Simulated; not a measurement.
# What PBE and HSE06 cost for Zr32TiO64

The system is a supercell of composition Zr32TiO64 with a charge of +2 per cell. A run at the HSE06 level (97 atoms, 1×1×1 k mesh) needed 3.4 min, on 8 threads of an Arm Neoverse V2, building on an earlier run. Every run below took under five minutes.

Cell: 97 atoms, edges of 10.241, 10.241 and 10.568 Å, angles of 90°, 11.43 Å³ per atom. Single points with forces, run with an electronic-structure code. Settings: a 1×1×1 k mesh; no spin polarisation. Hardware for each run: 8 threads of an Arm Neoverse V2.
- PBE (plane waves to 420 eV with PAW (an earlier set); started from an earlier run): 5.0 s; gap 0.63 eV, largest force 0.016 eV/Å
- r²SCAN (plane waves to 500 eV with PAW (an earlier set)): 18 s; gap 0.80 eV, largest force 0.208 eV/Å
- HSE06 (plane waves to 420 eV with PAW (an earlier set); started from an earlier run; also populations and analysis of states): 3.4 min; gap 1.86 eV, largest force 0.458 eV/Å

No ratio to PBE is drawn for r²SCAN or HSE06, since the runs differ in settings. From PBE to HSE06 the gap goes from 0.63 to 1.86 eV.

The HSE06 run was launched with `dft run input.yaml --threads 8 --pin off --max-ram 19783MiB --backend cpu --events-out ev --progress --plain --runs-dir out`.

Each time is the wall time of a single run on a shared host, where other jobs can slow it. The times of the program are those of a development build of December 2026. Gaps lie between the cell's highest filled and lowest empty level on the k mesh. The results hold for the settings shown, and need not be converged.
